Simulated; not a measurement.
# YO at 13 levels of theory: results, times and hardware

YO (SMILES [O]=[Y]) has 2 atoms, and is taken here as neutral and with spin multiplicity 2. A run at the CCSD(T)/def2-QZVPP level (138 basis functions) needed 4.3 s, on one NVIDIA H100 GPU and 2 threads of an AMD EPYC 7R13 (Zen 3). Every run below took under a minute.

Neighbour distances: Y–O 1.79 Å. Single points, computed with an electronic-structure code. Settings: unrestricted; core potential.

| Method | Basis | Energy (hartree) | Correlation energy (hartree) | Dipole (D) | Wall time | Hardware | Notes |
| --- | --- | --- | --- | --- | --- | --- | --- |
| LDA | def2-TZVPP (87 functions) | −112.94836 | – | – | 0.55 s | 2 threads, AMD EPYC 7R13 (Zen 3) |  |
| BLYP-D4 | def2-TZVPP (87 functions) | −113.55883 | – | – | 1.3 s | 2 threads, AMD EPYC 7R13 (Zen 3) |  |
| B97M-V | def2-TZVPP (87 functions) | −113.56873 | – | – | 3.7 s | 2 threads, AMD EPYC 7R13 (Zen 3) |  |
| r²SCAN-D4 | def2-TZVPP (87 functions) | −113.56281 | – | 4.40 | 2.9 s | 2 threads, AMD EPYC 7R13 (Zen 3) | also forces |
| HSE06-D4 | def2-TZVPP (87 functions) | −113.48737 | – | – | 1.5 s | 2 threads, AMD EPYC 7R13 (Zen 3) |  |
| LC-ωPBE | def2-TZVPP (87 functions) | −113.54202 | – | – | 1.8 s | 2 threads, AMD EPYC 7R13 (Zen 3) |  |
| PBE0-D4 | def2-TZVPP (87 functions) | −113.49159 | – | – | 1.4 s | 2 threads, AMD EPYC 7R13 (Zen 3) |  |
| PBE-QIDH | def2-TZVPP (87 functions) | −113.42386 | – | – | 2.3 s | 2 threads, AMD EPYC 7R13 (Zen 3) | 1 frozen orbital |
| RPA@PBE | def2-TZVPP (87 functions) | −113.47918 | −0.72864 | – | 2.5 s | 2 threads, AMD EPYC 7R13 (Zen 3) | 1 frozen orbital |
| CCSD(T) | def2-TZVPP (87 functions) | −113.28790 | −0.50585 | – | 6.5 s | 2 threads, AMD EPYC 7R13 (Zen 3) | 1 frozen orbital |
| CCSD(T) | def2-QZVPP (138 functions) | −113.36880 | −0.58006 | – | 4.3 s | 1 × NVIDIA H100 + 2 threads, AMD EPYC 7R13 (Zen 3) | 1 frozen orbital |

No ratio to LDA/def2-TZVPP is drawn for the higher levels, because of different hardware or settings or searches for a lower state.

Neighbour distances at the start: Y–O 1.78 Å. Geometry optimisations, run with an electronic-structure code. Settings: def2-TZVPP (87 functions); unrestricted; core potential. Each run used 2 threads of an Arm Neoverse V2.

| Method | Energy (hartree) | Dipole (D) | Wall time | Notes |
| --- | --- | --- | --- | --- |
| PBE-D4 | −113.52057 | 4.38 | 5.5 s |  |
| r²SCAN-D4 | −113.56287 | 4.47 | 12 s |  |
| B3LYP-D4 | −113.60031 | 4.84 | 6.1 s |  |
| B2PLYP | −113.46268 | – | 26 s | 1 frozen orbital |

No ratio to PBE-D4 is drawn for r²SCAN-D4, B3LYP-D4 or B2PLYP, because of possibly different numbers of steps.

The CCSD(T)/def2-QZVPP run was launched with `dft run in.yaml --threads 2 --pin off --events-out ev --progress --plain --max-ram 32768MiB --backend cuda --devices 0, --max-vram 18GiB`.

Times are wall-clock times, each measured once on a host shared with other jobs, which makes it rough. Other jobs may have used the GPU too. The times of the program are those of a development build of December 2026. Unless noted, its times include a search for a lower state from other starts. Results belong to these settings; their convergence is not shown here.
